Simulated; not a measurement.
# SnSbH2F3: results and run times by method

SnSbH2F3 has 7 atoms, and is taken here as neutral and with spin multiplicity 1. A run at the r²SCAN-D4/def2-SVP level (104 basis functions) finished in 1.8 s, on 2 threads of an Intel Xeon Platinum 8488C (Sapphire Rapids).

Neighbour distances: Sb–F 2.11 Å, Sn–F 2.09 to 2.15 Å, Sb–H 1.68 to 1.71 Å. No bond of normal length joins SnF2 and SbH2F, which come within 2.58 Å. Single points, run with an electronic-structure code. Hardware for each run: 2 threads of an Intel Xeon Platinum 8488C (Sapphire Rapids).
- r²SCAN-D4 (def2-SVP, 104 functions; no search from other starts; core potential): 1.8 s; energy −755.16493 hartree, HOMO–LUMO gap 3.98 eV
- HF (STO-3G, 71 functions): 1.2 s; energy −12509.83591 hartree

No ratio is drawn from the two times, since the runs differ in settings.

The r²SCAN-D4/def2-SVP run was launched with `dft run input.yaml --threads 2 --pin off --max-ram 4350MiB --events-out events.jsonl --progress --plain --runs-dir runs`.

Each time is the wall time of a single run on a shared host, where other jobs can slow it. The times of the program are those of a development build of December 2026. Unless noted, its times include a search for a lower state from other starts. Results belong to these settings; their convergence is not shown here.
